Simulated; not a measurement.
# Timings for C4H5ClO: PBE, CCSD(T) and more

C4H5ClO (SMILES CC=C=C(O)Cl) has 11 atoms, and is taken here as neutral and with spin multiplicity 1. A run at the CCSD(T)/def2-TZVPP level (267 basis functions) took 4.5 min, on 4 threads of an Arm Neoverse V1. Every run below took under five minutes.

Neighbour distances include: C–Cl 1.72 Å, C–O 1.36 Å, C–C 1.30 to 1.50 Å, O–H 0.96 Å. Single points, computed with an electronic-structure code. Each one ran with 4 threads of an Arm Neoverse V1.

| Method | Basis | Energy (hartree) | Correlation energy (hartree) | HOMO–LUMO gap (eV) | Dipole (D) | Wall time | Notes |
| --- | --- | --- | --- | --- | --- | --- | --- |
| PBE-D4 | def2-TZVPP (267 functions) | −690.43710 | – | 3.86 | 2.79 | 3.0 s | also forces |
| r²SCAN-D4 | def2-TZVPP (267 functions) | −690.73694 | – | 4.27 | 2.94 | 5.5 s | also forces |
| B3LYP-D4 | def2-TZVPP (267 functions) | −690.92901 | – | 5.64 | 2.92 | 5.5 s | also forces |
| PBE0-D4 | def2-TZVPP (267 functions) | −690.48207 | – | 6.06 | – | 3.5 s |  |
| ωB97X-V | def2-TZVPP (267 functions) | −690.75174 | – | 10.59 | – | 8.5 s |  |
| B2PLYP | def2-TZVPP (267 functions) | −690.57510 | – | – | – | 7.0 s | 10 frozen orbitals |
| MP2 | def2-QZVPP (505 functions) | −689.94238 | −1.14693 | – | – | 34 s | 10 frozen orbitals |
| CCSD(T) | def2-TZVPP (267 functions) | −689.93130 | −1.15873 | – | – | 4.5 min | 10 frozen orbitals |

On like hardware and at like settings, r²SCAN-D4/def2-TZVPP took about 1.8 times as long as PBE-D4/def2-TZVPP, and B3LYP-D4/def2-TZVPP about 1.8 times. No ratio to PBE-D4/def2-TZVPP is drawn for the other higher levels, since the runs differ in settings.

The CCSD(T)/def2-TZVPP run was launched with `dft run in.yaml --threads 4 --pin off --events-out ev --progress --plain --max-ram 10444MiB`.

Each time is the wall time of a single run on a host shared with other jobs, which makes it rough. The program was a development build of December 2026, and later builds may differ in speed. Unless noted, its times include a search for a lower state from other starts. The results hold for the settings shown, and need not be converged.
